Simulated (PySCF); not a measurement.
# Timings for H2ClF2: CAM-B3LYP and PBE0

H2ClF2 (SMILES F.F.[Cl-]) has 5 atoms, and is taken here with a charge of −1 and with spin multiplicity 1. An NMR calculation at the PBE0/aug-pcSseg-2 level (209 basis functions) needed 13 s in PySCF, on 1 thread of an Arm Neoverse V1. Every run below took under a minute.

Neighbour distances: F–H 0.97 Å. No bond of normal length joins Cl, HF and HF, which come within 1.93 Å. NMR calculation with field gradients, run with PySCF 2.14.0 (with in-house routines). Settings: aug-pcSseg-2 (209 functions); density fitting. PBE0 took 13 s on 1 thread of an Arm Neoverse V1. Result: mean H shielding 21.48 ppm, HOMO–LUMO gap 6.44 eV.

Neighbour distances: F–H 0.97 Å. No bond of normal length joins Cl, HF and HF, which come within 1.93 Å. TDDFT calculation with polarisability, computed with PySCF 2.14.0 (with in-house routines). Settings: def2-SVPD (89 functions); density fitting. CAM-B3LYP (6 singlets and 2 triplets) took 4.2 s on 1 thread of an Arm Neoverse V1. Result: lowest singlet excitation 7.24 eV, HOMO–LUMO gap 10.64 eV.

Times are wall-clock times, each measured once on a host shared with other jobs, which makes it rough. The results hold for the settings shown, and need not be converged.
